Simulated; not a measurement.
# What HF and r²SCAN cost for SiSbNH6

SiSbNH6 (SMILES [NH3+][Sb-][SiH3]) has 9 atoms, and is taken here as neutral and with spin multiplicity 1. A run at the r²SCAN-D4/def2-SVP level (88 basis functions) took 1.4 s, on 2 threads of an Arm Neoverse V2. Every run below took under ten seconds.

Neighbour distances: Si–Sb 2.51 Å, Sb–N 2.51 Å, Si–H 1.46 to 1.47 Å, N–H 1.01 Å. Single points, computed with an electronic-structure code. Hardware for each run: 2 threads of an Arm Neoverse V2.

| Method | Basis | Energy (hartree) | Wall time | Notes |
| --- | --- | --- | --- | --- |
| r²SCAN-D4 | def2-SVP (88 functions) | −587.97218 | 1.4 s | no search from other starts; core potential |
| HF | STO-3G (47 functions) | −6594.15420 | 0.26 s |  |

No ratio is drawn from the two times, since the runs differ in settings.

The r²SCAN-D4/def2-SVP run was launched with `dft run input.yaml --threads 2 --pin off --max-ram 4350MiB --events-out events.jsonl --progress --plain --runs-dir runs`.

Each time is the wall time of a single run on a host shared with other jobs, which makes it rough. The times of the program are those of a development build of December 2026. Unless noted, its times include a search for a lower state from other starts. Results belong to these settings; their convergence is not shown here.
